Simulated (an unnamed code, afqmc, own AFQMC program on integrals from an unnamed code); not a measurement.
# C3H10AlNO at 10 levels of theory: results, times and hardware

C3H10AlNO has 16 atoms, and is taken here as neutral and with spin multiplicity 1. A run at the CCSD(T)/def2-TZVPP level (337 basis functions) finished in 9.5 s in the unnamed code, on one NVIDIA H100 GPU and 1 thread of an AMD EPYC 7R13 (Zen 3).

Neighbour distances include: Al–O 1.71 Å, Al–N 1.79 Å, Al–C 1.95 Å, C–N 1.44 Å. Single points, computed with the unnamed code. Each run used one NVIDIA H100 GPU and 1 thread of an AMD EPYC 7R13 (Zen 3).

| Method | Basis | Energy (hartree) | Correlation energy (hartree) | Wall time | Notes |
| --- | --- | --- | --- | --- | --- |
| PBE | def2-TZVP (252 functions) | −492.48099 | – | 2.8 s | unrestricted |
| r²SCAN | def2-TZVP (252 functions) | −492.76987 | – | 3.4 s | unrestricted |
| HF | def2-SVP (138 functions) | −490.47908 | – | 8.5 s | unrestricted |
| B3LYP | def2-TZVP (252 functions) | −492.97437 | – | 2.9 s | unrestricted |
| PBE0 | def2-TZVP (252 functions) | −492.52995 | – | 3.6 s | unrestricted |
| ωB97M-V | def2-TZVP (252 functions) | −492.80606 | – | 7.0 s | unrestricted |
| B2PLYP | def2-TZVP (252 functions) | −492.60934 | – | 3.7 s | 10 frozen orbitals; unrestricted |
| MP2 | def2-QZVPP (655 functions) | −492.01483 | −1.14007 | 6.0 s | 10 frozen orbitals |
| CCSD(T) | def2-TZVPP (337 functions) | −492.01311 | −1.15801 | 9.5 s | 10 frozen orbitals |

No ratio to PBE/def2-TZVP is drawn for the higher levels, because of different settings or searches for a lower state.

The geometry is the same as above. Single point, run with afqmc (an in-house AFQMC program). Settings: def2-SVP (138 functions); 36 correlated electrons; integrals made beforehand; AFQMC/HF (phaseless, with the HF trial state; statistical error 1.79 millihartree) on one NVIDIA H100 GPU and 2 threads of an AMD EPYC 7R13 (Zen 3). Result: energy −491.42678 hartree.

The CCSD(T)/def2-TZVPP run was launched with `dft run in.yaml --threads 1 --pin off --events-out ev --progress --plain --max-ram 24576MiB --backend cuda --devices 0, --max-vram 18GiB`.

Each time is the wall time of a single run on a host shared with other jobs, which makes it rough. Other jobs may have used the GPU too. The unnamed code was a development build of December 2026, and later builds may differ in speed. Unless noted, its times include a search for a lower state from other starts. Results belong to these settings; their convergence is not shown here.
